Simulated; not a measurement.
# MgY32N32 at 2 levels of theory: results, times and hardware

The system is a supercell of composition MgY32N32. A run at the HSE06 level (65 atoms, 1×1×1 shifted k mesh) needed 16 s, on one NVIDIA GB200 GPU and 8 threads of an Arm Neoverse V2.

Cell: 65 atoms, edges of 9.713 Å, angles of 90°, 14.10 Å³ per atom. Single point with forces, populations and analysis of states, computed with an electronic-structure code. Settings: plane waves to 420 eV with PAW; a 1×1×1 shifted k mesh; no spin polarisation; symmetry off. HSE06 took 16 s on one NVIDIA GB200 GPU and 8 threads of an Arm Neoverse V2. Result: gap 0.36 eV, largest force 0.190 eV/Å.

At one k point in this cell, the results of HSE06 may be off.

Starting cell: 65 atoms, edges of 9.713 Å, angles of 90°, 14.10 Å³ per atom. Its atoms' positions may differ from those above. Relaxation of the atoms, run with an electronic-structure code. Further output: populations. Settings: plane waves to 420 eV with PAW; a 1×1×1 shifted k mesh; no spin polarisation; symmetry off. PBEsol took 5.8 s on one NVIDIA GB200 GPU and 8 threads of an Arm Neoverse V2. Result: gap 0.11 eV.

The HSE06 run was launched with `dft run in.yaml --threads 8 --pin off --max-ram 118750MiB --runs-dir r --events-out ev --progress --plain --backend cuda --devices 0, --max-vram 170GiB`.

Times are wall-clock times, each measured once on a shared host, where other jobs can slow it. Other jobs may have used the GPU too. The times of the program are those of a development build of December 2026. Gaps lie between the cell's highest filled and lowest empty level on the k mesh. The results hold for the settings shown, and need not be converged.
